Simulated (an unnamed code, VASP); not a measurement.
# How long does r²SCAN take for CsPbBr3?

The system is a crystal of composition CsPbBr3. A relaxation of cell and atoms at the r²SCAN+rVV10 level (10 atoms, 4×4×4 k mesh) finished in 54 s in the unnamed code, on 4 threads of an Arm Neoverse V2.

Starting cell: 10 atoms, space group I4/mcm, edges of 8.268 Å, angles of 121.2°, 121.2° and 87.9°, 39.21 Å³ per atom. Relaxation of cell and atoms, run with the unnamed code. Settings: plane waves to 500 eV with PAW; a 4×4×4 k mesh; no spin polarisation. r²SCAN+rVV10 took 54 s on 4 threads of an Arm Neoverse V2. Result: relaxed volume 39.53 Å³/atom, gap 2.10 eV.

The cell is the same as at the start above. Single point with forces and stress, computed with VASP 6.6.1. Settings: plane waves to 500 eV with PAW (Br, Cs_sv, Pb_d); a 4×4×4 k mesh; no spin polarisation; PBEsol. Result: gap 1.64 eV, pressure 0.0 GPa.

The r²SCAN+rVV10 run was launched with `dft run input.yaml --threads 4 --pin off --max-ram 4608MiB --backend cpu --events-out ev --progress --plain --runs-dir out`.

Times are wall-clock times, each measured once on a host shared with other jobs, which makes it rough. The unnamed code was a development build of December 2026, and later builds may differ in speed. Gaps are read on the k mesh, which can miss the band edges. The results hold for the settings shown, and need not be converged.
